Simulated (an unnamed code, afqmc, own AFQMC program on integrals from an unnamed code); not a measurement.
# NH3Br: results and run times by method

NH3Br has 5 atoms, and is taken here as neutral and with spin multiplicity 2.

Neighbour distances: Br–H 1.53 Å, N–H 1.01 Å. No bond of normal length joins NH2 and HBr, which come within 1.32 Å. The geometry need not be a minimum. Single points, run with the unnamed code.

| Method | Basis | Energy (hartree) | Correlation energy (hartree) | Wall time | Hardware | Notes |
| --- | --- | --- | --- | --- | --- | --- |
| PBE | cc-pVDZ (56 functions) | −2630.16287 | – | 4.3 s | 1 thread, Arm Neoverse V2 | unrestricted |
| B97M-V | cc-pVDZ (56 functions) | −2630.14319 | – | 16 s | 1 thread, Arm Neoverse V2 | unrestricted |
| r²SCAN | cc-pVDZ (56 functions) | −2630.57569 | – | 11 s | 1 thread, Arm Neoverse V2 | unrestricted |
| HF | cc-pVDZ (56 functions) | −2628.52216 | – | 1.3 s | 1 thread, Arm Neoverse V2 | unrestricted |
| B3LYP | cc-pVDZ (56 functions) | −2630.64931 | – | 2.5 s | 1 thread, Arm Neoverse V2 | unrestricted |
| PBE0 | cc-pVDZ (56 functions) | −2630.25477 | – | 2.5 s | 1 thread, Arm Neoverse V2 | unrestricted |
| ωB97M-V | cc-pVDZ (56 functions) | −2630.43345 | – | 10 s | 1 thread, Arm Neoverse V2 | unrestricted |
| B2PLYP | cc-pVDZ (56 functions) | −2630.12018 | – | 2.1 s | 1 thread, Arm Neoverse V2 | 15 frozen orbitals; unrestricted |
| MP2 | cc-pVDZ (56 functions) | −2628.82102 | −0.29887 | 2.6 s | 1 thread, Arm Neoverse V2 | 10 frozen orbitals; unrestricted |
| RPA@PBE | cc-pVDZ (56 functions) | −2628.98860 | −0.49668 | 6.0 s | 1 thread, Arm Neoverse V2 | 15 frozen orbitals; unrestricted |
| SC-NEVPT2(3,3) | cc-pVDZ (56 functions) | −2628.81036 | – | 4.6 s | 1 thread, Arm Neoverse V2 | frozen core; restricted open-shell |
| CCSD(T) | cc-pVDZ (56 functions) | −2628.84609 | −0.32393 | 7.5 s | 1 thread, Arm Neoverse V2 | 15 frozen orbitals; unrestricted |
| CCSD(T) | def2-QZVPP (236 functions) | −2629.08354 | −0.45778 | 18 s | 1 × NVIDIA H100 + 1 thread, AMD EPYC 7R13 (Zen 3) | 15 frozen orbitals; unrestricted |
| CCSDT(Q) | cc-pVDZ (56 functions) | −2628.84751 | −0.32535 | 58 s | 1 thread, Arm Neoverse V2 | 15 frozen orbitals; unrestricted |

No ratio to PBE/cc-pVDZ is drawn for the higher levels, because of different hardware or settings or searches for a lower state. CCSDT(Q)/cc-pVDZ lies 1.42 millihartree below CCSD(T)/cc-pVDZ.

The geometry is the same as above. Single point, run with afqmc (an in-house AFQMC program). Settings: cc-pVTZ (115 functions); unrestricted; 15 correlated electrons; integrals made beforehand. AFQMC/CISD (phaseless, with the CISD trial state; statistical error 0.22 millihartree) result: energy −2629.04388 hartree.

Another geometry was used too. Neighbour distances: Br–H 1.79 Å, N–H 1.01 to 1.06 Å. The geometry need not be a minimum. Single points, run with the unnamed code. Each run used 1 thread of an Arm Neoverse V2.

| Method | Basis | Energy (hartree) | Wall time | Notes |
| --- | --- | --- | --- | --- |
| PBE | cc-pVDZ (56 functions) | −2630.17837 | 6.0 s | unrestricted |
| full CI | STO-3G (26 functions) | −2600.13678 | 1.5 s | 15 frozen orbitals; restricted open-shell |

No cost ratio is given, since the runs differ in settings.

The AFQMC/CISD/cc-pVTZ run was launched with `afqmc ham --method phaseless --trial cisd --walkers 900 --populations 20 --least-time 60 --time-step 0.005 --steps-per-block 50 --equilibration-blocks 28 --max-blocks 4000 --target-error 0.00023 --factor-cut 1e-05 --start spin_pure --seed 8306 --release-times 0.24,0.51,0.99,1.5 --release-step 0.03 --release-every 4 --taylor-order 6`.

Times are wall-clock times, each measured once on a shared host, where other jobs can slow it. Other jobs may have used the GPU too. The unnamed code was a development build of December 2026, and later builds may differ in speed. Unless noted, its times include a search for a lower state from other starts. Results belong to these settings; their convergence is not shown here.
